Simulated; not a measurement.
# C3H6OS at 2 levels of theory: results, times and hardware

C3H6OS (SMILES CC(S)C=O) has 11 atoms, and is taken here as neutral and with spin multiplicity 1. A geometry optimisation at the B3LYP/STO-3G level (35 basis functions) took 27 s, on 1 thread of an Intel Xeon Platinum 8259CL (Cascade Lake).

Neighbour distances at the start include: C–S 1.80 Å, C–O 1.28 Å, C–C 1.47 to 1.48 Å, S–H 1.32 Å. Geometry optimisations, computed with an electronic-structure code.

| Method | Basis | Energy (hartree) | Dipole (D) | Wall time | Hardware | Notes |
| --- | --- | --- | --- | --- | --- | --- |
| PBE-D4 | def2-SVP (104 functions) | −590.66540 | 1.52 | 25 s | 2 threads, Arm Neoverse V1 |  |
| B3LYP | STO-3G (35 functions) | −584.43987 | 0.95 | 27 s | 1 thread, Intel Xeon Platinum 8259CL (Cascade Lake) | no search from other starts |

No ratio is drawn from the two times, since the runs differ in hardware and settings.

The B3LYP/STO-3G run was launched with `dft run input.yaml --threads 1 --pin off --max-ram 2048MiB --backend cpu --events-out ev --progress --plain --runs-dir out`.

Times are wall-clock times, each measured once on a shared host, where other jobs can slow it. The program was a development build of December 2026, and later builds may differ in speed. Unless noted, its times include a search for a lower state from other starts. The results hold for the settings shown, and need not be converged.
